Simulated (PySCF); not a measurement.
# C4H13FNOSi at 2 levels of theory: results, times and hardware

C4H13FNOSi (SMILES C=C(F)[SiH2]C[NH3+].CO) has 21 atoms, and is taken here with a charge of +1 and with spin multiplicity 1. An NMR calculation at the PBE0/pcSseg-1 level (208 basis functions) took 3.2 min in PySCF, on 1 thread of an Intel Xeon at 2.5 GHz.

Neighbour distances include: Si–C 1.90 to 1.95 Å, C–F 1.38 Å, C–O 1.42 Å, C–N 1.49 Å. No bond of normal length joins C3H9FNSi and CH4O, which come within 1.60 Å. NMR calculation with field gradients, run with PySCF 2.14.0 (with in-house routines). Settings: pcSseg-1 (208 functions); density fitting. PBE0 took 3.2 min on 1 thread of an Intel Xeon at 2.5 GHz. Result: mean C shielding 90.5 ppm, mean H shielding 26.85 ppm, HOMO–LUMO gap 7.36 eV.

The geometry is the same as above. TDDFT calculation with polarisability, computed with PySCF 2.14.0 (with in-house routines). Settings: def2-SVP (181 functions); density fitting; continuum solvent, benzene. B97-D (1 singlet and 2 triplets) took 3.4 min on 1 thread of an Intel Xeon at 2.5 GHz. Result: lowest singlet excitation 5.86 eV, HOMO–LUMO gap 5.33 eV.

Each time is the wall time of a single run on a shared host, where other jobs can slow it. The results hold for the settings shown, and need not be converged.
